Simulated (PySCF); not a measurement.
# How long does CCSD(T) take for PH2O?

PH2O (SMILES [O-]P) has 4 atoms, and is taken here with a charge of −1 and with spin multiplicity 1. A run at the CCSD(T)/ma-def2-TZVP level (88 basis functions) took 8.4 s in PySCF, on 1 thread of an Intel Xeon at 2.8 GHz. Every run below took under ten seconds.

Neighbour distances: P–O 1.56 Å, P–H 1.49 Å. Single points, computed with PySCF 2.14.0 (with in-house routines). Settings: ma-def2-TZVP (88 functions). Each run used 1 thread of an Intel Xeon at 2.8 GHz.
- HF (density fitting): 0.28 s; energy −416.80790 hartree, HOMO–LUMO gap 8.15 eV
- ωB97X-D3(BJ) (density fitting): 1.1 s; energy −417.87778 hartree, HOMO–LUMO gap 7.52 eV
- MP2 (6 frozen orbitals): 0.99 s; energy −417.21523 hartree, correlation energy −0.40727 hartree
- CCSD(T) (6 frozen orbitals): 8.4 s; energy −417.24974 hartree, correlation energy −0.44179 hartree

No ratio to HF is drawn for ωB97X-D3(BJ), MP2 or CCSD(T), because of different settings or a very short run. MP2 gives 92 % of the correlation energy of CCSD(T).

Each time is the wall time of a single run on a host shared with other jobs, which makes it rough. The results hold for the settings shown, and need not be converged.
